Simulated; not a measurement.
The cost of calculations on C3H2F2N2

C3H2F2N2 (SMILES Fc1cc(F)[nH]n1) has 9 atoms, and is taken here as neutral and with spin multiplicity 1. A run at the CCSD(T)/def2-SVP level (108 basis functions) took 12 s, on 2 threads of an Intel Xeon 6975P-C (Granite Rapids). Every run below took under a minute.

Neighbour distances include: C–F 1.33 Å, N–N 1.36 Å, C–N 1.33 to 1.36 Å, C–C 1.39 to 1.42 Å. Single points, run with an electronic-structure code. Hardware for each run: 2 threads of an Intel Xeon 6975P-C (Granite Rapids).

Method   Basis                       Energy (hartree)  Correlation energy (hartree)  HOMO–LUMO gap (eV)  Dipole (D)  Wall time  Notes
PBE0     def2-SVPD (162 functions)   −423.93988        –                             7.63                2.44        3.6 s      also forces
MP2      def2-TZVPP (245 functions)  −424.01962        −1.35784                      –                   –           6.3 s      7 frozen orbitals
CCSD(T)  def2-SVP (108 functions)    −423.28700        −1.13106                      –                   –           12 s       7 frozen orbitals

No ratio to PBE0/def2-SVPD is drawn for MP2/def2-TZVPP or CCSD(T)/def2-SVP, since the runs differ in settings.

Another geometry was used too. Neighbour distances include: C–F 1.32 to 1.33 Å, N–N 1.34 Å, C–N 1.31 to 1.35 Å, C–C 1.37 to 1.41 Å. Single point, computed with an electronic-structure code. Settings: def2-SVP (108 functions); no search from other starts. r²SCAN-D4 took 1.6 s on 2 threads of an Intel Xeon 6975P-C (Granite Rapids). Result: energy −424.14548 hartree, HOMO–LUMO gap 6.05 eV.

The CCSD(T)/def2-SVP run was launched with:
    dft run input.yaml --threads 2 --pin off --max-ram 5220MiB --events-out events.jsonl --progress --plain --runs-dir runs

Times are wall-clock times, each measured once on a shared host, where other jobs can slow it. The times of the program are those of a development build of December 2026. Unless noted, its times include a search for a lower state from other starts. The results hold for the settings shown, and need not be converged.
